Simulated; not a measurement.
# What B3LYP and CCSD(T) cost for WSCl3F

WSCl3F (SMILES [F][W](=[S])([Cl])([Cl])[Cl]) has 6 atoms, and is taken here as neutral and with spin multiplicity 3, which need not be its ground state. A run at the CCSD(T)/def2-SVP level (118 basis functions) took 1.8 min, on 2 threads of an Arm Neoverse V2. Every run below took under five minutes.

Neighbour distances: W–Cl 2.26 to 2.32 Å, W–S 2.25 Å, W–F 1.84 Å. Single points, run with an electronic-structure code. Settings: unrestricted; core potential. Each run used 2 threads of an Arm Neoverse V2.
- MP2 (def2-TZVPP, 255 functions; 21 frozen orbitals): 77 s; energy −1943.57332 hartree, correlation energy −1.43369 hartree
- CCSD(T) (def2-SVP, 118 functions; 21 frozen orbitals): 1.8 min; energy −1942.45100 hartree, correlation energy −1.08454 hartree

No ratio is drawn from the two times, since the runs differ in settings.

Another geometry was used too. Neighbour distances: W–Cl 2.28 Å, W–S 2.09 Å, W–F 1.86 Å. Single point with forces, computed with an electronic-structure code. Settings: def2-TZVPP (255 functions); unrestricted; core potential. B3LYP-D3(BJ) took 4.1 min on 4 threads of an Arm Neoverse V1. Result: energy −1946.08834 hartree, dipole 1.58 D.

The CCSD(T)/def2-SVP run was launched with `dft run input.yaml --threads 2 --pin off --max-ram 5220MiB --events-out events.jsonl --progress --plain --runs-dir runs`.

Each time is the wall time of a single run on a shared host, where other jobs can slow it. The times of the program are those of a development build of December 2026. Unless noted, its times include a search for a lower state from other starts. The results hold for the settings shown, and need not be converged.
